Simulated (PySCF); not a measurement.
# C15H10F2N2O at 3 levels of theory: results, times and hardware

C15H10F2N2O (SMILES O=C1CC(c2ccccc2)=Nc2cc(F)c(F)cc2N1) has 30 atoms, and is taken here as neutral and with spin multiplicity 1. An NMR calculation at the B3LYP/pcSseg-1 level (390 basis functions) took 10 min in PySCF, on 1 thread of an Intel Xeon Platinum 8259CL (Cascade Lake).

Neighbour distances include: C–F 1.34 Å, C–O 1.21 Å, C–N 1.27 to 1.39 Å, C–C 1.37 to 1.51 Å. NMR calculations, run with PySCF 2.14.0 (with in-house routines). Settings: pcSseg-1 (390 functions); density fitting. Hardware for each run: 1 thread of an Intel Xeon Platinum 8259CL (Cascade Lake).
- PBE: 14 min; mean C shielding 50.9 ppm, mean H shielding 24.89 ppm, HOMO–LUMO gap 2.82 eV
- B3LYP: 10 min; mean C shielding 46.9 ppm, mean H shielding 25.07 ppm, HOMO–LUMO gap 4.24 eV
- PBE0: 9.9 min; mean C shielding 52.8 ppm, mean H shielding 24.84 ppm, HOMO–LUMO gap 4.59 eV

No ratio to PBE is drawn for B3LYP or PBE0, because of possibly different loads on the hosts. A busy host probably lengthened the runs of PBE, B3LYP and PBE0.

Each time is the wall time of a single run on a shared host, where other jobs can slow it. Results belong to these settings; their convergence is not shown here.
